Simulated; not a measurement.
# The cost of calculations on C12H8N2

C12H8N2 (SMILES c1ccc2nc3ccccc3nc2c1) has 22 atoms, and is taken here as neutral and with spin multiplicity 1. A run at the CCSD(T)/def2-TZVPP level (546 basis functions) finished in 4.1 min, on one NVIDIA H100 GPU and 4 threads of an AMD EPYC 7R13 (Zen 3). Every run below took under five minutes.

Neighbour distances: C–N 1.33 Å, C–C 1.36 to 1.44 Å, C–H 1.08 Å. Single points, computed with an electronic-structure code. Each run used one NVIDIA H100 GPU and 4 threads of an AMD EPYC 7R13 (Zen 3).

| Method | Basis | Energy (hartree) | Correlation energy (hartree) | HOMO–LUMO gap (eV) | Wall time | Notes |
| --- | --- | --- | --- | --- | --- | --- |
| BLYP-D4 | def2-TZVPP (546 functions) | −571.66554 | – | 2.42 | 5.5 s |  |
| revPBE-D4 | def2-TZVPP (546 functions) | −571.74996 | – | 2.35 | 7.5 s |  |
| B97M-V | def2-TZVPP (546 functions) | −571.83728 | – | 2.65 | 10 s |  |
| r²SCAN-D4 | def2-TZVPP (546 functions) | −571.50095 | – | 2.60 | 8.0 s | also forces |
| BHLYP-D4 | def2-TZVPP (546 functions) | −571.49721 | – | 5.55 | 3.2 s |  |
| HSE06-D4 | def2-TZVPP (546 functions) | −571.13105 | – | 3.26 | 3.7 s |  |
| PBE0-D4 | def2-TZVPP (546 functions) | −571.16289 | – | 3.99 | 4.2 s |  |
| PBE-QIDH | def2-TZVPP (546 functions) | −571.03673 | – | – | 4.0 s | 14 frozen orbitals |
| MP2 | def2-QZVPP (1038 functions) | −570.59566 | −2.39221 | – | 26 s | 14 frozen orbitals |
| RPA@PBE | def2-TZVPP (546 functions) | −571.52982 | −3.47234 | – | 9.5 s | 14 frozen orbitals |
| CCSD(T) | def2-TZVPP (546 functions) | −570.57238 | −2.39170 | – | 4.1 min | 14 frozen orbitals |

No ratio to BLYP-D4/def2-TZVPP is drawn for the higher levels, because of different settings or a GPU on a shared host.

The CCSD(T)/def2-TZVPP run was launched with `dft run in.yaml --threads 4 --pin off --events-out ev --progress --plain --max-ram 46080MiB --backend cuda --devices 0, --max-vram 37GiB`.

Each time is the wall time of a single run on a shared host, where other jobs can slow it. Other jobs may have used the GPU too. The program was a development build of December 2026, and later builds may differ in speed. Unless noted, its times include a search for a lower state from other starts. The results hold for the settings shown, and need not be converged.
